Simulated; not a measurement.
# Timings for Ti5: PBE, RPA@PBE and more

Ti5 has 5 atoms, and is taken here with a charge of +1 and with spin multiplicity 2. A run at the RPA@PBE/def2-TZVP level (225 basis functions) took 29 s, on 4 threads of an Arm Neoverse V2, building on an earlier run. Every run below took under five minutes.

Neighbour distances: Ti–Ti 2.46 to 3.09 Å. Single points, computed with an electronic-structure code. Settings: def2-TZVP (225 functions); unrestricted; no search from other starts; started from an earlier run. Hardware for each run: 4 threads of an Arm Neoverse V2.

| Method | Energy (hartree) | Correlation energy (hartree) | Wall time | Notes |
| --- | --- | --- | --- | --- |
| BLYP-D4 | −4247.08049 | – | 41 s |  |
| PBE-D4 | −4245.84545 | – | 38 s | also forces |
| r²SCAN-D4 | −4246.73486 | – | 1.9 min |  |
| CAM-B3LYP-D4 | −4246.92673 | – | 2.3 min |  |
| PBE0-D4 | −4245.83775 | – | 59 s |  |
| r²SCANh-D4 | −4246.65349 | – | 3.3 min |  |
| MP2 | −4243.10778 | −1.39492 | 95 s | 25 frozen orbitals |
| RPA@PBE | −4244.06068 | −3.05736 | 29 s | 25 frozen orbitals |

No ratio to PBE-D4 is drawn for the higher levels, since the runs differ in settings. ⟨S²⟩ of the unrestricted determinant reaches 7.33, against 0.75 for a pure spin state.

The RPA@PBE run was launched with `dft run in.yaml --threads 4 --pin off --events-out ev --progress --plain --max-ram 4787MiB`.

Each time is the wall time of a single run on a shared host, where other jobs can slow it. The program was a development build of December 2026, and later builds may differ in speed. The results hold for the settings shown, and need not be converged.
